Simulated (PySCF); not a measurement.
# What LDA and PBE0 cost for C3H10GaN

C3H10GaN (SMILES C=C[CH2][GaH2-][NH3+]) has 15 atoms, and is taken here as neutral and with spin multiplicity 1. An NMR calculation at the PBE0/pcSseg-1 level (159 basis functions) took 21 s in PySCF, on 1 thread of an Intel Xeon Platinum 8488C (Sapphire Rapids). Every run below took under a minute.

Neighbour distances include: Ga–N 2.14 Å, Ga–C 2.05 Å, C–C 1.33 to 1.48 Å, Ga–H 1.55 Å. NMR calculations with field gradients, computed with PySCF 2.14.0 (with in-house routines). Settings: pcSseg-1 (159 functions); density fitting. Each run used 1 thread of an Intel Xeon Platinum 8488C (Sapphire Rapids).

| Method | Mean C shielding (ppm) | Mean H shielding (ppm) | HOMO–LUMO gap (eV) | Wall time | Notes |
| --- | --- | --- | --- | --- | --- |
| LDA | 82.0 | 27.61 | 4.64 | 23 s | also a triplet excitation |
| PBE0 | 89.6 | 28.17 | 6.71 | 21 s |  |

No ratio is drawn from the two times, since the runs differ in settings.

Times are wall-clock times, each measured once on a host shared with other jobs, which makes it rough. The results hold for the settings shown, and need not be converged.
